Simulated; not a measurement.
# The cost of calculations on C2H3SSi

C2H3SSi has 7 atoms, and is taken here with a charge of −1 and with spin multiplicity 1. A run at the CCSD(T)/def2-TZVPPD level (224 basis functions) needed 1.7 min, on 2 threads of an Arm Neoverse V2.

Neighbour distances: Si–S 2.27 Å, C–S 1.72 to 1.81 Å, Si–C 1.72 Å, C–H 1.08 to 1.10 Å. Single points, run with an electronic-structure code. Settings: def2-TZVPPD (224 functions). Hardware for each run: 2 threads of an Arm Neoverse V2.

| Method | Energy (hartree) | Correlation energy (hartree) | HOMO–LUMO gap (eV) | Wall time | Notes |
| --- | --- | --- | --- | --- | --- |
| PBE-D4 | −765.26426 | – | – | 2.9 s |  |
| r²SCAN-D4 | −765.57002 | – | – | 6.5 s |  |
| B3LYP-D4 | −765.71967 | – | – | 4.6 s |  |
| PBE0-D4 | −765.31835 | – | 3.20 | 4.6 s |  |
| ωB97M-V | −765.59122 | – | – | 14 s |  |
| CCSD(T) | −764.57346 | −0.71421 | – | 1.7 min | 12 frozen orbitals |

With matching settings and hardware, r²SCAN-D4 took about 2.2 times as long as PBE-D4, ωB97M-V about 4.8 times and CCSD(T) about 34 times.

The CCSD(T) run was launched with `dft run in.yaml --threads 2 --pin off --events-out ev --progress --plain --max-ram 4352MiB`.

Times are wall-clock times, each measured once on a shared host, where other jobs can slow it. The program was a development build of December 2026, and later builds may differ in speed. Unless noted, its times include a search for a lower state from other starts. Results belong to these settings; their convergence is not shown here.
